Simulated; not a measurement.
# How long does r²SCAN take for O?

The system is a crystal of composition O. A relaxation of cell and atoms at the r²SCAN level (2 atoms, 10×10×7 k mesh) took 1.8 min, on 2 threads of an Arm Neoverse V1.

Starting cell: 2 atoms, space group C2/m, edges of 3.301, 3.301 and 4.363 Å, angles of 118.3°, 118.3° and 60.5°, 17.29 Å³ per atom. Relaxations of cell and atoms, run with an electronic-structure code. Settings: a 10×10×7 k mesh; no spin polarisation.
- LDA (all-electron LAPW): 15 min on 1 thread of an Arm Neoverse V2; relaxed volume 9.35 Å³/atom, no gap
- PBE (all-electron LAPW): 20 min on 1 thread of an Arm Neoverse V2; relaxed volume 12.82 Å³/atom, no gap
- r²SCAN (plane waves to 500 eV with PAW): 1.8 min on 2 threads of an Arm Neoverse V1; relaxed volume 10.38 Å³/atom, no gap

No ratio to PBE is drawn for r²SCAN, since the runs differ in hardware and settings.

The r²SCAN run was launched with `dft run input.yaml --threads 2 --pin off --max-ram 5632MiB --backend cpu --events-out ev --progress --plain --runs-dir out`.

Each time is the wall time of a single run on a host shared with other jobs, which makes it rough. The program was a development build of December 2026, and later builds may differ in speed. Results belong to these settings; their convergence is not shown here.
